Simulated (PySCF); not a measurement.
# C6H8O2: results and run times by method

C6H8O2 (SMILES C=CC(C)=CC(=O)O) has 16 atoms, and is taken here as neutral and with spin multiplicity 1. A TDDFT calculation at the PBE0/def2-SVPD level (230 basis functions) needed 31 s in PySCF, on 1 thread of an Arm Neoverse V2. Every run below took under a minute.

Neighbour distances: C–O 1.21 to 1.35 Å, C–C 1.33 to 1.50 Å, O–H 0.97 Å, C–H 1.08 to 1.09 Å. TDDFT calculations with polarisability, run with PySCF 2.14.0 (with in-house routines). Settings: density fitting. Each one ran with 1 thread of an Arm Neoverse V2.
- B97-2 (MINI, 48 functions; 3 singlets and 5 triplets; Tamm–Dancoff): 3.4 s; lowest singlet excitation 3.55 eV, HOMO–LUMO gap 4.85 eV
- PBE0 (def2-SVPD, 230 functions; 6 singlets and 2 triplets): 31 s; lowest singlet excitation 4.37 eV, HOMO–LUMO gap 5.25 eV

No ratio is drawn from the two times, since the runs differ in settings.

Each time is the wall time of a single run on a shared host, where other jobs can slow it. Results belong to these settings; their convergence is not shown here.
